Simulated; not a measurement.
# How long does r²SCAN take for Al2H2Cl2F2?

Al2H2Cl2F2 has 8 atoms, and is taken here as neutral and with spin multiplicity 1. A run at the r²SCAN-D4/def2-SVP level (110 basis functions) took 1.9 s, on 2 threads of an Arm Neoverse V2. Every run below took under ten seconds.

Neighbour distances include: Al–Cl 2.03 Å, Al–Al 2.50 Å, Al–F 1.65 to 1.67 Å, Cl–H 1.28 Å. No bond of normal length joins Al2HClF2 and HCl, which come within 3.59 Å. Single points, run with an electronic-structure code. Each one ran with 2 threads of an Arm Neoverse V2.
- r²SCAN-D4 (def2-SVP, 110 functions; no search from other starts): 1.9 s; energy −1605.55379 hartree, HOMO–LUMO gap 3.71 eV
- HF (STO-3G, 48 functions): 0.18 s; energy −1584.55575 hartree

No ratio is drawn from the two times, since the runs differ in settings.

The r²SCAN-D4/def2-SVP run was launched with `dft run input.yaml --threads 2 --pin off --max-ram 5220MiB --events-out events.jsonl --progress --plain --runs-dir runs`.

Each time is the wall time of a single run on a shared host, where other jobs can slow it. The program was a development build of December 2026, and later builds may differ in speed. Unless noted, its times include a search for a lower state from other starts. The results hold for the settings shown, and need not be converged.
